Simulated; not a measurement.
# The cost of calculations on BaSrTi2O6

The system is a crystal of composition BaSrTi2O6. A run at the HSE06 level (10 atoms, 4×2×4 k mesh) needed 55 s, on one NVIDIA H100 GPU and 2 threads of an AMD EPYC 7R13 (Zen 3). Every run below took under five minutes.

Cell: 10 atoms, space group Pmm2, edges of 3.940, 7.876 and 4.010 Å, angles of 90°, 12.44 Å³ per atom. Single points with forces, stress and bands on a path, computed with an electronic-structure code. Settings: no spin polarisation.

| Method | Basis | k mesh | Gap (eV) | Pressure (GPa) | Largest force (eV/Å) | Wall time | Hardware | Notes |
| --- | --- | --- | --- | --- | --- | --- | --- | --- |
| PBE | PAW, 420 eV | 6×4×6 | 1.89 | 3.6 | 0.091 | 29 s | 2 threads, AMD EPYC 7R13 (Zen 3) | also fields on a grid |
| r²SCAN | PAW, 500 eV | 6×4×6 | 2.26 | 0.0 | 0.001 | 32 s | 2 threads, AMD EPYC 7R13 (Zen 3) |  |
| HSE06 | PAW, 420 eV | 4×2×4 | 3.34 | −1.9 | 0.228 | 55 s | 1 × NVIDIA H100 + 2 threads, AMD EPYC 7R13 (Zen 3) |  |
| PBE0 | PAW, 420 eV | 4×2×4 | 4.08 | −2.0 | 0.236 | 52 s | 1 × NVIDIA H100 + 2 threads, AMD EPYC 7R13 (Zen 3) | also fields on a grid |

No ratio to PBE is drawn for r²SCAN, HSE06 or PBE0, since the runs differ in hardware or settings.

Starting cell: 10 atoms, space group Pmm2, edges of 3.955, 7.908 and 4.094 Å, angles of 90°, 12.81 Å³ per atom. Relaxations of cell and atoms, computed with an electronic-structure code. Settings: a 6×4×6 k mesh; no spin polarisation. Each run used 2 threads of an AMD EPYC 7R13 (Zen 3).

| Method | Basis | Relaxed volume (Å³/atom) | Gap (eV) | Wall time |
| --- | --- | --- | --- | --- |
| PBEsol | PAW, 420 eV | 12.21 | 1.86 | 2.7 min |
| r²SCAN | PAW, 500 eV | 12.44 | 2.26 | 4.4 min |

No ratio is drawn from the two times, since the runs differ in settings.

The r²SCAN (relaxation) run was launched with `dft run input.yaml --threads 2 --pin off --max-ram 29491MiB --backend cpu --events-out ev --progress --plain --runs-dir out`.

Times are wall-clock times, each measured once on a shared host, where other jobs can slow it. Other jobs may have used the GPU too. The program was a development build of December 2026, and later builds may differ in speed. Gaps are read on the k mesh, which can miss the band edges. Results belong to these settings; their convergence is not shown here.
